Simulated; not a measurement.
The cost of calculations on NiBH

The system is a crystal of composition NiBH. A run at the r²SCAN level (6 atoms, 12×12×4 k mesh) finished in 29 s, on 1 thread of an Intel Xeon Platinum 8259CL (Cascade Lake).

Cell: 6 atoms, space group Pmmn, edges of 2.629, 2.726 and 8.170 Å, angles of 90°, 9.76 Å³ per atom. Single points with forces and stress, run with an electronic-structure code. Settings: a 12×12×4 k mesh; no spin polarisation. Each one ran with 1 thread of an Intel Xeon Platinum 8259CL (Cascade Lake).

Method  Basis        Gap (eV)  Pressure (GPa)  Largest force (eV/Å)  Wall time  Notes
PBE     PAW, 420 eV  none      0.0             0.002                 2.3 min    also bands on a path, DOS, Bader charges, populations and fields on a grid
r²SCAN  PAW, 500 eV  none      −3.2            0.278                 29 s

No cost ratio is given, since the runs differ in settings.

The r²SCAN run was launched with:
    dft run input.yaml --threads 1 --pin off --max-ram 2560MiB --backend cpu --events-out ev --progress --plain --runs-dir out

Each time is the wall time of a single run on a shared host, where other jobs can slow it. The program was a development build of December 2026, and later builds may differ in speed. Results belong to these settings; their convergence is not shown here.
